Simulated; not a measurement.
C2H5BClGa at 2 levels of theory: results, times and hardware

C2H5BClGa has 10 atoms, and is taken here as neutral and with spin multiplicity 1. A run at the r²SCAN-D4/def2-SVP level (117 basis functions) took 2.8 s, on 2 threads of an Arm Neoverse V1.

Neighbour distances include: Ga–Cl 2.16 Å, Ga–B 2.24 Å, C–C 1.52 Å, B–C 1.57 Å. Single points, run with an electronic-structure code. Hardware for each run: 2 threads of an Arm Neoverse V1.

Method     Basis                     Energy (hartree)  Wall time  Notes
r²SCAN-D4  def2-SVP (117 functions)  −2488.56391       2.8 s      no search from other starts
HF         STO-3G (47 functions)     −2457.52218       0.32 s

No ratio is drawn from the two times, since the runs differ in settings.

The r²SCAN-D4/def2-SVP run was launched with:
    dft run input.yaml --threads 2 --pin off --max-ram 4350MiB --events-out events.jsonl --progress --plain --runs-dir runs

Each time is the wall time of a single run on a shared host, where other jobs can slow it. The times of the program are those of a development build of December 2026. Unless noted, its times include a search for a lower state from other starts. Results belong to these settings; their convergence is not shown here.
